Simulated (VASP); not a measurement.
# The cost of calculations on Li3Bi2P3O12

The system is a periodic cell of composition Li3Bi2P3O12. A run at the r²SCAN level (40 atoms, 3×3×3 k mesh) needed 60 min in VASP, with 4 MPI ranks on an Intel Xeon 6975P-C (Granite Rapids).

Cell: 40 atoms, space group R-3, edges of 9.756 Å, angles of 54.5°, 14.30 Å³ per atom. Single points with forces, stress and field gradients, computed with VASP 6.6.1. Settings: a 3×3×3 k mesh; no spin polarisation.
- PBE (plane waves to 650 eV with PAW (Bi_d, Li_sv, O, P)): 2.5 min on one NVIDIA H100 GPU and 4 MPI ranks on an AMD EPYC 7R13 (Zen 3); gap 3.81 eV, pressure −0.4 GPa, largest force 0.091 eV/Å
- r²SCAN (plane waves to 720 eV with PAW (Bi_d, Li_sv, O, P)): 60 min with 4 MPI ranks on an Intel Xeon 6975P-C (Granite Rapids); gap 4.19 eV, pressure −4.5 GPa, largest force 0.662 eV/Å

No ratio is drawn from the two times, since the runs differ in hardware and settings. The time of r²SCAN includes a first step with PBE, which took 16 min. A busy host probably lengthened the run of PBE.

Each step of the r²SCAN run was launched with `mpirun -np 4 vasp_std > vasp.out`.

Times are wall-clock times, each measured once on a shared host, where other jobs can slow it. Other jobs may have used the GPU too. Gaps are read on the k mesh, which can miss the band edges. Results belong to these settings; their convergence is not shown here.
